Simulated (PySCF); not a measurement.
# The cost of calculations on C6H8F2

C6H8F2 (SMILES CC=C=CC(C)(F)F) has 16 atoms, and is taken here as neutral and with spin multiplicity 1. An NMR calculation at the PBE0/pcSseg-1 level (176 basis functions) needed 21 s in PySCF, on 1 thread of an Arm Neoverse V1. Every run below took under a minute.

Neighbour distances: C–F 1.37 Å, C–C 1.30 to 1.52 Å, C–H 1.08 to 1.09 Å. NMR calculations, run with PySCF 2.14.0 (with in-house routines). Settings: density fitting. Each run used 1 thread of an Arm Neoverse V1.
- PBE (3-21G, 88 functions; continuum solvent, acetone): 7.0 s; mean C shielding 121.8 ppm, mean H shielding 30.28 ppm, HOMO–LUMO gap 5.46 eV
- PBE0 (pcSseg-1, 176 functions; also field gradients): 21 s; mean C shielding 89.7 ppm, mean H shielding 28.93 ppm, HOMO–LUMO gap 7.55 eV

No ratio is drawn from the two times, since the runs differ in settings.

Each time is the wall time of a single run on a host shared with other jobs, which makes it rough. The results hold for the settings shown, and need not be converged.
